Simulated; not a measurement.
# What r²SCAN and CCSD(T) cost for C4HFN2Se

C4HFN2Se (SMILES N#Cc1[se]cnc1F) has 9 atoms, and is taken here as neutral and with spin multiplicity 1. A run at the CCSD(T)/def2-SVP level (135 basis functions) took 33 s, on 4 threads of an Arm Neoverse V1.

Neighbour distances include: C–Se 1.86 to 1.87 Å, C–F 1.31 Å, C–N 1.16 to 1.34 Å, C–C 1.38 to 1.41 Å. Single points, computed with an electronic-structure code. Each run used 4 threads of an Arm Neoverse V1.

| Method | Basis | Energy (hartree) | Correlation energy (hartree) | Wall time | Notes |
| --- | --- | --- | --- | --- | --- |
| MP2 | def2-TZVPP (279 functions) | −2761.83514 | −1.50868 | 9.0 s | 16 frozen orbitals |
| CCSD(T) | def2-SVP (135 functions) | −2760.89818 | −1.29622 | 33 s | 16 frozen orbitals |

No ratio is drawn from the two times, since the runs differ in settings.

Another geometry was used too. Neighbour distances include: C–Se 1.87 Å, C–F 1.32 Å, C–N 1.15 to 1.34 Å, C–C 1.38 to 1.40 Å. Single point, computed with an electronic-structure code. Settings: def2-SVP (135 functions); no search from other starts. r²SCAN-D4 took 2.1 s on 4 threads of an Arm Neoverse V1. Result: energy −2763.12939 hartree.

The CCSD(T)/def2-SVP run was launched with `dft run input.yaml --threads 4 --pin off --max-ram 7830MiB --events-out events.jsonl --progress --plain --runs-dir runs`.

Each time is the wall time of a single run on a host shared with other jobs, which makes it rough. The times of the program are those of a development build of December 2026. Unless noted, its times include a search for a lower state from other starts. The results hold for the settings shown, and need not be converged.
